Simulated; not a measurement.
# Timings for CF2OSi: r²SCAN, CCSD(T) and more

CF2OSi (SMILES O=C(F)[Si]F) has 5 atoms, and is taken here as neutral and with spin multiplicity 1. A run at the CCSD(T)/def2-TZVP level (161 basis functions) took 74 s, on 1 thread of an Arm Neoverse V1.

Neighbour distances: Si–F 1.64 Å, Si–C 1.93 Å, C–F 1.32 Å, C–O 1.22 Å. Single points, run with an electronic-structure code. Each run used 1 thread of an Arm Neoverse V1.
- PBE0 (def2-TZVPD, 200 functions; also forces): 8.1 s; energy −602.23257 hartree, HOMO–LUMO gap 5.74 eV, dipole 1.53 D
- CCSD(T) (def2-TZVP, 161 functions; 9 frozen orbitals): 74 s; energy −601.71293 hartree, correlation energy −1.01876 hartree

No ratio is drawn from the two times, since the runs differ in settings.

Another geometry was used too. Neighbour distances: Si–F 1.63 Å, Si–C 1.97 Å, C–F 1.38 Å, C–O 1.18 Å. Single point, run with an electronic-structure code. Settings: def2-SVP (74 functions); no search from other starts. r²SCAN-D4 took 1.9 s on 1 thread of an Arm Neoverse V1. Result: energy −602.00515 hartree.

The CCSD(T)/def2-TZVP run was launched with `dft run input.yaml --threads 1 --pin off --max-ram 2610MiB --events-out events.jsonl --progress --plain --runs-dir runs`.

Each time is the wall time of a single run on a shared host, where other jobs can slow it. The times of the program are those of a development build of December 2026. Unless noted, its times include a search for a lower state from other starts. The results hold for the settings shown, and need not be converged.
